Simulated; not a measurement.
Si3H4: results and run times by method

Si3H4 (SMILES [SiH]#[Si][SiH3]) has 7 atoms, and is taken here as neutral and with spin multiplicity 1. A geometry optimisation at the PBE0-D4/def2-TZVP level (135 basis functions) finished in 48 s, on 2 threads of an Arm Neoverse V1.

Neighbour distances: Si–Si 2.25 to 2.29 Å, Si–H 1.47 to 1.51 Å. Single points, run with an electronic-structure code. Each one ran with 2 threads of an Arm Neoverse V1.

Method     Basis                    Energy (hartree)  Wall time  Notes
r²SCAN-D4  def2-SVP (74 functions)  −870.40584        1.2 s      no search from other starts
HF         STO-3G (31 functions)    −858.99202        0.10 s

No ratio is drawn from the two times, since the runs differ in settings.

Neighbour distances at the start: Si–Si 2.18 to 2.28 Å, Si–H 1.48 to 1.52 Å. Geometry optimisation, computed with an electronic-structure code. Settings: def2-TZVP (135 functions). PBE0-D4 took 48 s on 2 threads of an Arm Neoverse V1. Result: energy −870.44822 hartree, dipole 1.51 D.

The PBE0-D4/def2-TZVP run was launched with:
    dft run in.yaml --threads 2 --pin off --events-out ev --progress --plain --max-ram 4352MiB

Each time is the wall time of a single run on a host shared with other jobs, which makes it rough. The program was a development build of December 2026, and later builds may differ in speed. Unless noted, its times include a search for a lower state from other starts. Results belong to these settings; their convergence is not shown here.
